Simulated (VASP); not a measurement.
# As (Pm-3m) in VASP: notebook

Aim: see how the results for As move with the level of theory and the settings. Levels: PBE, PBEsol. Tasks: elastic constants, elf map.

Everything below comes from runs of VASP 6.6.1. Logs are shortened: lines on timing, memory, paths and dates and some standing lists are left out, and cuts for length are marked.

## Step 1: The structure

The structure is cubic, space group Pm-3m (No. 221). Conventional cell: a = 2.704 Å, b = 2.704 Å, c = 2.704 Å, α = 90.00°, β = 90.00°, γ = 90.00°. As (site symmetry m-3m) is surrounded by 6 As at 2.70 Å.

This isn't the form of As at room conditions, which is rhombohedral.

## Step 2: Elastic constants, PBE

INCAR reads:

```
SYSTEM = As
ALGO = Normal
EDIFF = 1E-8
ENCUT = 600
GGA = PE
IBRION = 6
ISIF = 3
ISMEAR = -1
LASPH = .TRUE.
LCHARG = .FALSE.
LREAL = .FALSE.
LWAVE = .FALSE.
NELM = 60
NFREE = 2
NSW = 1
POTIM = 0.015
PREC = Accurate
SIGMA = 0.05
```

KPOINTS reads:

```
k-points
0
G
  7 7 7
  0 0 0
```

POSCAR reads:

```
As
1.0
    2.7036817444      0.0000000000      0.0000000000
    0.0000000000      2.7036817444      0.0000000000
    0.0000000000      0.0000000000      2.7036817444
As
1
Direct
    0.5000000000      0.5000000000      0.5000000000
```

Potentials or basis: VASP PAW PBE potentials, release 64 (As).

On the command line:

```bash
> cat potpaw_PBE.64/As/POTCAR > POTCAR
> mpirun -np 1 vasp_std > vasp.out
```

OUTCAR:

```text
SYSTEM = As
   EDIFF = 1E-8
   ENCUT = 600
   GGA = PE
   IBRION = 6
   ISIF = 3
   ISMEAR = -1
   LASPH = .TRUE.
   LREAL = .FALSE.
   NELM = 60
   NFREE = 2
   NSW = 1
   POTIM = 0.015
   PREC = Accurate

 ion  position               nearest neighbor table
   1  0.500  0.500  0.500-

  LATTYP: Found a simple cubic cell.
 ALAT       =     2.7036817444

  Lattice vectors:

 A1 = (   2.7036817444,   0.0000000000,   0.0000000000)
 A2 = (   0.0000000000,   2.7036817444,   0.0000000000)
 A3 = (   0.0000000000,   0.0000000000,   2.7036817444)

Analysis of symmetry for initial positions (statically):
=====================================================================
 Subroutine PRICEL returns:
 Original cell was already a primitive cell.

 Routine SETGRP: Setting up the symmetry group for a
 simple cubic supercell.

 Subroutine GETGRP returns: Found 48 space group operations
 (whereof 48 operations were pure point group operations)
 out of a pool of 48 trial point group operations.

The static configuration has the point symmetry O_h .

Analysis of symmetry for dynamics (positions and initial velocities):
=====================================================================
 Subroutine PRICEL returns:
 Original cell was already a primitive cell.

 Routine SETGRP: Setting up the symmetry group for a
 simple cubic supercell.

 Subroutine GETGRP returns: Found 48 space group operations
 (whereof 48 operations were pure point group operations)
 out of a pool of 48 trial point group operations.

The dynamic configuration has the point symmetry O_h .

 Subroutine INISYM returns: Found 48 space group operations
 (whereof 48 operations are pure point group operations),
 and found     1 'primitive' translations

----------------------------------------------------------------------------------------

                                     Primitive cell

  volume of cell :      19.7636

  direct lattice vectors                    reciprocal lattice vectors
     2.703681744  0.000000000  0.000000000     0.369866018  0.000000000  0.000000000
     0.000000000  2.703681744  0.000000000     0.000000000  0.369866018  0.000000000
     0.000000000  0.000000000  2.703681744     0.000000000  0.000000000  0.369866018

  length of vectors
     2.703681744  2.703681744  2.703681744     0.369866018  0.369866018  0.369866018

  position of ions in fractional coordinates (direct lattice)
     0.500000000  0.500000000  0.500000000

  ion indices of the primitive-cell ions
   primitive index   ion index
                 1           1

----------------------------------------------------------------------------------------

 KPOINTS: k-points

Automatic generation of k-mesh.
 Grid dimensions read from file:
 generate k-points for:    7    7    7

 Generating k-lattice:

  Cartesian coordinates                     Fractional coordinates (reciprocal lattice)
     0.052838003  0.000000000  0.000000000     0.142857143  0.000000000  0.000000000
     0.000000000  0.052838003  0.000000000     0.000000000  0.142857143  0.000000000
     0.000000000  0.000000000  0.052838003     0.000000000  0.000000000  0.142857143

  Length of vectors
     0.052838003  0.052838003  0.052838003

  Shift w.r.t. Gamma in fractional coordinates (k-lattice)
     0.000000000  0.000000000  0.000000000

 Subroutine IBZKPT returns following result:
 ===========================================

[... 60 lines left out ...]
   IMIX   =      4    mixing-type and parameters
     AMIX     =   0.40;   BMIX     =  1.00
     AMIX_MAG =   1.60;   BMIX_MAG =  1.00
  volume/ion in A,a.u.               =      19.76       133.37
  Fermi-wavevector in a.u.,A,eV,Ry     =   1.035403  1.956627 14.586243  1.072059
  Thomas-Fermi vector in A             =   2.169744
   LORBIT       =      0    0 simple, 1 ext, 2 COOP (PROOUT), +10 PAW based schemes
   GGA     = PE    functional components
   LHFCALC =     F    Hartree Fock is set to
   AEXX    =    0.0000 exact exchange contribution
   IVDW    =     0    specifies the selected vdW correction
   LEPSILON=     F    determine dielectric tensor
   LRPA    =     F    only Hartree local field effects (RPA)
 finite differences with symmetry
 non-spin polarized calculation
  energy-cutoff  :      600.00
  volume of cell :       19.76
 maximum number of plane-waves:       691
 NGX is ok and might be reduce to    24
   NGX = 11   NGY = 11   NGZ = 11

--------------------------------------- Ionic step        1  -------------------------------------------

 number of electron       5.0000001 magnetization

 Free energy of the ion-electron system (eV)
  ---------------------------------------------------
  ext. energy  EPLUGINS =         0.00000000
  ---------------------------------------------------
  free energy    TOTEN  =        -4.59114172 eV

  energy without entropy =       -4.58687760  energy(sigma->0) =       -4.58900966

------------------------ aborting loop because EDIFF is reached ----------------------------------------

  FORCE on cell =-STRESS in cart. coord.  units (eV):
  Direction    XX          YY          ZZ          XY          YZ          ZX
  --------------------------------------------------------------------------------------
  -------------------------------------------------------------------------------------
  Total        0.3396374      0.3396374      0.3396374     -0.0000000      0.0000000     -0.0000000
  in kB       27.5333724     27.5333724     27.5333724     -0.0000000      0.0000000     -0.0000000
  external PRESSURE =      27.5333724 kB  Pullay stress =       0.0000000 kB
[... 86 lines left out ...]
  FREE ENERGIE OF THE ION-ELECTRON SYSTEM (eV)
  ---------------------------------------------------
  free  energy   TOTEN  =        -4.5815089999 eV

  energy  without entropy=       -4.5775220362  energy(sigma->0) =       -4.57951552

[... ionic steps 4 to 12 ...]

--------------------------------------- Ionic step       13  -------------------------------------------

 number of electron       5.0000001 magnetization

------------------------ aborting loop because EDIFF is reached ----------------------------------------
[... 65 lines left out ...]
--------------------------------------- Ionic step       15  -------------------------------------------

 number of electron       5.0000000 magnetization

 Free energy of the ion-electron system (eV)
  ---------------------------------------------------
  ext. energy  EPLUGINS =         0.00000000
  ---------------------------------------------------
  free energy    TOTEN  =        -4.59114130 eV

  energy without entropy =       -4.58687718  energy(sigma->0) =       -4.58900924

 E-fermi :   5.8068     XC(G=0): -10.4317

 val. band max:        5.3942724425   @ k =   0.4286   0.2857   0.1429
 cond. band min:       5.8574288426   @ k =   0.4286   0.2857   0.2857
 fundamental gap:      0.4631564001
 Fermi energy:         5.8068473146

 k-point     1 :       0.0000    0.0000    0.0000
  band No.  band energies     occupation
      1      -9.0417      2.00000
      2      10.0946      0.00000
      3      10.0946      0.00000
      4      10.0946      0.00000
      5      14.4340      0.00000
      6      14.4340      0.00000
[... 197 lines left out ...]
  FREE ENERGIE OF THE ION-ELECTRON SYSTEM (eV)
  ---------------------------------------------------
  free  energy   TOTEN  =        -4.5911412952 eV

  energy  without entropy=       -4.5868771761  energy(sigma->0) =       -4.58900924

 INTERNAL STRAIN TENSORS FROM STRAINED CELLS
 ============================================

 INTERNAL STRAIN TENSOR FOR ION    1 for displacements in x,y,z  (eV/Angst):
          X           Y           Z          XY          YZ          ZX
  --------------------------------------------------------------------------------
  x     0.00000     0.00000     0.00000     0.00000     0.00000     0.00000
  y     0.00000     0.00000     0.00000     0.00000     0.00000     0.00000
  z     0.00000     0.00000     0.00000     0.00000     0.00000     0.00000

 INTERNAL STRAIN TENSORS FROM DISPLACED ATOMS
 ============================================

 INTERNAL STRAIN TENSOR FOR ION    1 for displacements in x,y,z  (eV/Angst):
          X           Y           Z          XY          YZ          ZX
  --------------------------------------------------------------------------------
  x     0.00000     0.00000     0.00000     0.00000     0.00000     0.00000
  y     0.00000     0.00000     0.00000     0.00000     0.00000     0.00000
  z     0.00000     0.00000     0.00000     0.00000     0.00000     0.00000

 Eigenvectors and eigenvalues of the dynamical matrix
 ----------------------------------------------------

   1 f  =    0.000000 THz     0.000000 2PiTHz    0.000000 cm-1     0.000000 meV
             X         Y         Z           dx          dy          dz
      1.351841  1.351841  1.351841     0.000000    1.000000    0.000000

   2 f  =    0.000000 THz     0.000000 2PiTHz    0.000000 cm-1     0.000000 meV
             X         Y         Z           dx          dy          dz
      1.351841  1.351841  1.351841     1.000000    0.000000    0.000000

   3 f  =    0.000000 THz     0.000000 2PiTHz    0.000000 cm-1     0.000000 meV
             X         Y         Z           dx          dy          dz
      1.351841  1.351841  1.351841     0.000000    0.000000    1.000000

--------------------------------------------------------------------------------------------------------

 ELASTIC MODULI CONTR FROM IONIC RELAXATION (kBar)
 Direction    XX          YY          ZZ          XY          YZ          ZX
 --------------------------------------------------------------------------------
 XX           0.0000      0.0000      0.0000      0.0000      0.0000      0.0000
 YY           0.0000      0.0000      0.0000      0.0000      0.0000      0.0000
 ZZ           0.0000      0.0000      0.0000      0.0000      0.0000      0.0000
 XY           0.0000      0.0000      0.0000      0.0000      0.0000      0.0000
 YZ           0.0000      0.0000      0.0000      0.0000      0.0000      0.0000
 ZX           0.0000      0.0000      0.0000      0.0000      0.0000      0.0000
 --------------------------------------------------------------------------------

 TOTAL ELASTIC MODULI (kBar)
 Direction    XX          YY          ZZ          XY          YZ          ZX
 --------------------------------------------------------------------------------
 XX        3091.6302   -152.7815   -152.7815     -0.0000      0.0000      0.0000
 YY        -152.7815   3091.6302   -152.7815      0.0000      0.0000     -0.0000
 ZZ        -152.7815   -152.7815   3091.6302      0.0000     -0.0000      0.0000
 XY          -0.0000      0.0000      0.0000    113.7615      0.0000      0.0000
 YZ           0.0000      0.0000     -0.0000      0.0000    113.7615      0.0000
 ZX           0.0000     -0.0000      0.0000      0.0000      0.0000    113.7615
 --------------------------------------------------------------------------------
```

It took 47 s on 1 thread of Intel Xeon Platinum 8488C (Sapphire Rapids), shared host; peak memory 0.16 GiB.

Results:

| Quantity | Value |
| --- | --- |
| Elastic constants C11, C12, C44 | 312, -13, 11 GPa |
| Voigt bulk modulus | 96 GPa |

Elastic tensor in Voigt notation (GPa, in the Cartesian axes of the cell as first typed):
```
312 -13 -13   0   0   0
-13 312 -13   0   0   0
-13 -13 312   0   0   0
  0   0   0  11   0   0
  0   0   0   0  11   0
  0   0   0   0   0  11
```

Clamped-ion elastic tensor (GPa):
```
312 -13 -13   0   0   0
-13 312 -13   0   0   0
-13 -13 312   0   0   0
  0   0   0  11   0   0
  0   0   0   0  11   0
  0   0   0   0   0  11
```

On the elastic constants: the cell is under a pressure of 2.8 GPa, the mean of the first three numbers on OUTCAR's first "in kB" line. By convention, VASP's IBRION = 6 tables give the curvature of the energy in logarithmic strain, while the moduli and stability follow from the slopes of stress against strain. In a stressed cell the two differ by the pressure in the nine constants of the upper-left block (C11, C12, …, C33). So 2.8 GPa was added to those nine, and the others, such as C44, are unchanged. That makes C11 312 GPa in place of 309, and the Voigt bulk modulus 96 GPa in place of 93. The table in the OUTCAR excerpt is as VASP printed it.

Caveat: the cell is under stress, which shifts elastic constants.

## Step 3: Elastic constants, PBEsol

INCAR reads:

```
SYSTEM = As
PREC = Accurate
ENCUT = 600
EDIFF = 1E-8
ISMEAR = -1
SIGMA = 0.05
LREAL = .False.
LASPH = .True.
NELM = 60
ALGO = Normal
ISIF = 3
LWAVE = .False.
LCHARG = .True.
GGA = PS
NBANDS = 8
IBRION = 6
NFREE = 2
POTIM = 0.015
NSW = 1
```

KPOINTS reads:

```
Automatic mesh
0
Gamma
  7 7 7
  0 0 0
```

POSCAR is that of step 2.

Potentials or basis: VASP PAW PBE potentials, release 64 (As).

On the command line:

```bash
> cat potpaw_PBE.64/As/POTCAR > POTCAR
> mpirun -np 1 vasp_std > vasp.out
```

Run time: 57 s. Hardware: 1 thread of Intel Xeon Platinum 8488C (Sapphire Rapids), shared host; peak memory 0.16 GiB.

The run converged. Its results:

| Item | Value |
| --- | --- |
| Elastic constants C11, C12, C44 | 302, -17, 10 GPa |
| Voigt bulk modulus | 90 GPa |

Elastic tensor in Voigt notation (GPa, in the Cartesian axes of the cell as first typed):
```
302 -17 -17   0   0   0
-17 302 -17   0   0   0
-17 -17 302   0   0   0
  0   0   0  10   0   0
  0   0   0   0  10   0
  0   0   0   0   0  10
```

Clamped-ion elastic tensor (GPa):
```
302 -17 -17   0   0   0
-17 302 -17   0   0   0
-17 -17 302   0   0   0
  0   0   0  10   0   0
  0   0   0   0  10   0
  0   0   0   0   0  10
```

On the elastic constants: here the cell is under a tension of 0.90 GPa (a pressure of −0.90 GPa), so 0.90 GPa was taken from the nine constants of the upper-left block (C11, C12, …, C33). That makes C11 302 GPa in place of 303.

Caveat: the PAW data sets were made with another functional, which shifts forces and pressure a little.

## Step 4: Elf map, PBEsol

INCAR reads:

```
PREC = Accurate
ENCUT = 500
EDIFF = 1E-6
ISMEAR = 0
SIGMA = 0.05
LASPH = T
LREAL = F
ALGO = Normal
NELM = 120
LWAVE = F
LCHARG = F
NBANDS = 8
GGA = PS
LELF = T
NPAR = 1
```

KPOINTS is that of step 3.

POSCAR is that of step 3.

Potentials or basis: VASP PAW PBE potentials, release 64 (As).

On the command line:

```bash
> cat potpaw_PBE.64/As/POTCAR > POTCAR
> mpirun -np 2 vasp_std > vasp.out
```

OUTCAR:

```text
PREC = Accurate
   ENCUT = 500
   EDIFF = 1E-6
   ISMEAR = 0
   LASPH = T
   LREAL = F
   NELM = 120
   GGA = PS

 Found     20 irreducible k-points:

 Following reciprocal coordinates:
            Coordinates               Weight
  0.000000  0.000000  0.000000      1.000000
  0.142857  0.000000  0.000000      6.000000
  0.285714  0.000000  0.000000      6.000000
  0.428571  0.000000  0.000000      6.000000
  0.142857  0.142857  0.000000     12.000000
  0.285714  0.142857  0.000000     24.000000
   k-points           NKPTS =     20   k-points in BZ     NKDIM =     20   number of bands    NBANDS=      8
[... 139 lines left out ...]
      3       7.9129      0.00000
      4      11.4811      0.00000
      5      16.5491      0.00000
      6      18.3867      0.00000
      7      21.0223      0.00000
      8      23.6254      0.00000

 [... further k-points ...]
[... 5 lines left out ...]
  --------------------------------------------------------------------------------------
  -------------------------------------------------------------------------------------
  Total       -0.1153445     -0.1153445     -0.1153445     -0.0000000      0.0000000      0.0000000
  in kB       -9.3506264     -9.3506264     -9.3506264     -0.0000000      0.0000000      0.0000000
  external PRESSURE =      -9.3506264 kB  Pullay stress =       0.0000000 kB

 VOLUME and BASIS-vectors are now :
 -----------------------------------------------------------------------------
  energy-cutoff  :      500.00
  volume of cell :       19.76
      direct lattice vectors                 reciprocal lattice vectors
     2.703681744  0.000000000  0.000000000     0.369866018  0.000000000  0.000000000
     0.000000000  2.703681744  0.000000000     0.000000000  0.369866018  0.000000000
     0.000000000  0.000000000  2.703681744     0.000000000  0.000000000  0.369866018

 POSITION                                       TOTAL-FORCE (eV/Angst)
 -----------------------------------------------------------------------------------
      1.35184      1.35184      1.35184         0.000000      0.000000      0.000000
 -----------------------------------------------------------------------------------
    total drift:                                0.000000      0.000000      0.000000

  FREE ENERGIE OF THE ION-ELECTRON SYSTEM (eV)
  ---------------------------------------------------
  free  energy   TOTEN  =        -5.0675590488 eV

  energy  without entropy=       -5.0659203496  energy(sigma->0) =       -5.06673970
```

stdout:

```text
POSCAR found type information on POSCAR As
 POSCAR found :  1 types and       1 ions
 scaLAPACK will be used
 -----------------------------------------------------------------------------
|                                                                             |
|                                                                             |
|     You enforced a specific xc type in the INCAR file but a different       |
|     I HOPE YOU KNOW WHAT YOU ARE DOING!                                     |
|                                                                             |
 -----------------------------------------------------------------------------

 LDA part: xc-table for (Slater+PW92), standard interpolation
 POSCAR, INCAR and KPOINTS ok, starting setup
 FFT: planning ... GRIDC
 FFT: planning ... GRID_SOFT
 FFT: planning ... GRID
 WAVECAR not read
 entering main loop
```

Run time: 3 s. Hardware: 2 MPI ranks of Intel Xeon Platinum 8488C (Sapphire Rapids), shared host; peak memory 0.1 GiB.

Results:

```yaml
Free_energy: -5.0676 eV
Pressure: -0.9 GPa
Band_gap_on_the_k_mesh: none (metal or under the smearing width)
```

Caveat: the PAW data sets were made with another functional, which shifts forces and pressure a little.

(Part 1 of 2 ends here.)
